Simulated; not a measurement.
# Timings for CH7LiN2Si: r²SCAN, CCSD(T) and more

CH7LiN2Si has 12 atoms, and is taken here as neutral and with spin multiplicity 1. A run at the CCSD(T)/def2-SVP level (104 basis functions) needed 8.1 s, on 2 threads of an Arm Neoverse V1.

Neighbour distances include: Si–N 1.69 to 1.83 Å, Li–Si 2.50 Å, C–N 1.44 Å, Li–N 1.81 to 2.01 Å. Single points, computed with an electronic-structure code. Hardware for each run: 2 threads of an Arm Neoverse V1.

| Method | Basis | Energy (hartree) | Correlation energy (hartree) | Wall time | Notes |
| --- | --- | --- | --- | --- | --- |
| MP2 | def2-TZVPP (252 functions) | −448.14584 | −0.77987 | 5.4 s | 8 frozen orbitals |
| CCSD(T) | def2-SVP (104 functions) | −447.74856 | −0.66728 | 8.1 s | 8 frozen orbitals |

No ratio is drawn from the two times, since the runs differ in settings.

Another geometry was used too. Neighbour distances include: Si–N 1.67 to 1.80 Å, Li–Si 2.61 Å, C–N 1.45 Å, Li–N 1.85 to 2.08 Å. Single point, computed with an electronic-structure code. Settings: def2-SVP (104 functions); no search from other starts. r²SCAN-D4 took 2.0 s on 2 threads of an Arm Neoverse V1. Result: energy −448.57248 hartree.

The CCSD(T)/def2-SVP run was launched with `dft run input.yaml --threads 2 --pin off --max-ram 4350MiB --events-out events.jsonl --progress --plain --runs-dir runs`.

Each time is the wall time of a single run on a shared host, where other jobs can slow it. The program was a development build of December 2026, and later builds may differ in speed. Unless noted, its times include a search for a lower state from other starts. Results belong to these settings; their convergence is not shown here.
